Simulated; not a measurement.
FePt2: results and run times by method

FePt2 has 3 atoms, and is taken here as neutral and with spin multiplicity 1. A run at the CCSD(T)/def2-TZVP level (125 basis functions) needed 52 s, on 4 threads of an Arm Neoverse V1, building on an earlier run. Every run below took under a minute.

Neighbour distances: Pt–Pt 2.50 Å, Fe–Pt 2.32 Å. Single points, computed with an electronic-structure code. Settings: def2-TZVP (125 functions); core potential; started from an earlier run. Each one ran with 4 threads of an Arm Neoverse V1.

Method      Energy (hartree)  Correlation energy (hartree)  HOMO–LUMO gap (eV)  Dipole (D)  Wall time  Notes
PBE-D4      −1502.21475       –                             –                   –           4.7 s      no search from other starts
revPBE-D4   −1502.43527       –                             –                   –           4.9 s      no search from other starts
B97M-V      −1502.00324       –                             0.92                –           52 s       no search from other starts
r²SCAN-D4   −1502.40855       –                             0.51                2.25        21 s       no search from other starts; also forces
BHLYP-D4    −1501.94092       –                             4.40                –           8.0 s      no search from other starts
PBE0-D4     −1502.05893       –                             2.90                –           24 s
r²SCAN0-D4  −1502.19974       –                             3.09                –           44 s       no search from other starts
CCSD(T)     −1500.43576       −1.37564                      –                   –           52 s       5 frozen orbitals; no search from other starts

No ratio to PBE-D4 is drawn for the higher levels, because of different settings or a start from an earlier run. The T1 diagnostic reaches 0.061, so coupled cluster is less dependable here than usual.

The CCSD(T) run was launched with:
    dft run in.yaml --threads 4 --pin off --events-out ev --progress --plain --max-ram 3916MiB

Each time is the wall time of a single run on a shared host, where other jobs can slow it. The times of the program are those of a development build of December 2026. Unless noted, its times include a search for a lower state from other starts. The results hold for the settings shown, and need not be converged.
